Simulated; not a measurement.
# Timings for Cd7H20Te7: PBE and PBE0

Cd7H20Te7 has 34 atoms, and is taken here as neutral and with spin multiplicity 3, which need not be its ground state. A run at the PBE0-D4/def2-TZVP level (750 basis functions) finished in 27 s, on one NVIDIA H100 GPU and 2 threads of an AMD EPYC 7R13 (Zen 3). Every run below took under a minute.

Neighbour distances: Cd–Te 2.90 to 3.21 Å, Cd–Cd 3.12 to 3.53 Å, Te–H 1.66 to 1.69 Å, Cd–H 1.68 to 1.93 Å. No bond of normal length joins Cd6H13Te4 and CdH7Te3, which come within 3.64 Å. Single points, computed with an electronic-structure code. Settings: def2-TZVP (750 functions); unrestricted; no search from other starts; density fitting; core potential. Each run used one NVIDIA H100 GPU and 2 threads of an AMD EPYC 7R13 (Zen 3).
- PBE-D4 (started from an earlier run): 13 s; energy −3062.47823 hartree
- PBE0-D4: 27 s; energy −3062.52739 hartree

No ratio is drawn from the two times, since the runs differ in settings.

The PBE0-D4 run was launched with `dft run in.yaml --threads 2 --pin off --events-out ev --progress --plain --max-ram 20480MiB --backend cuda --devices 0, --max-vram 18GiB`.

Each time is the wall time of a single run on a host shared with other jobs, which makes it rough. Other jobs may have used the GPU too. The program was a development build of December 2026, and later builds may differ in speed. The results hold for the settings shown, and need not be converged.
